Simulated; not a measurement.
# The cost of calculations on CaNiN

The system is a crystal of composition CaNiN. A relaxation of cell and atoms at the r²SCAN level (6 atoms, 10×10×6 k mesh) took 30 min, on 1 thread of an Intel Xeon at 2.5 GHz (Skylake/Cascade Lake).

Starting cell: 6 atoms, space group P4_2/mmc, edges of 3.581, 3.581 and 7.010 Å, angles of 90°, 14.98 Å³ per atom. Relaxations of cell and atoms, computed with an electronic-structure code. Further output: populations. Settings: a 10×10×6 k mesh; spin-polarised.
- PBE (plane waves to 420 eV with PAW): 2.3 min on 1 thread of an Intel Xeon Platinum 8488C (Sapphire Rapids); relaxed volume 14.90 Å³/atom, no gap, net moment 0.00 μB
- PBEsol (plane waves to 420 eV with PAW; also fields on a grid): 3.9 min on 1 thread of an Intel Xeon Platinum 8488C (Sapphire Rapids); relaxed volume 14.30 Å³/atom, no gap, net moment 0.00 μB
- r²SCAN (plane waves to 500 eV with PAW; also fields on a grid): 30 min on 1 thread of an Intel Xeon at 2.5 GHz (Skylake/Cascade Lake); relaxed volume 14.67 Å³/atom, no gap, net moment 1.47 μB

No ratio to PBE is drawn for r²SCAN, since the runs differ in hardware and settings.

The r²SCAN run was launched with `dft run input.yaml --threads 1 --pin off --max-ram 2560MiB --backend cpu --events-out ev --progress --plain --runs-dir out`.

Each time is the wall time of a single run on a shared host, where other jobs can slow it. The program was a development build of December 2026, and later builds may differ in speed. With spin, its times can include a search for a lower state. Some runs may not have reached the lowest state. Results belong to these settings; their convergence is not shown here.
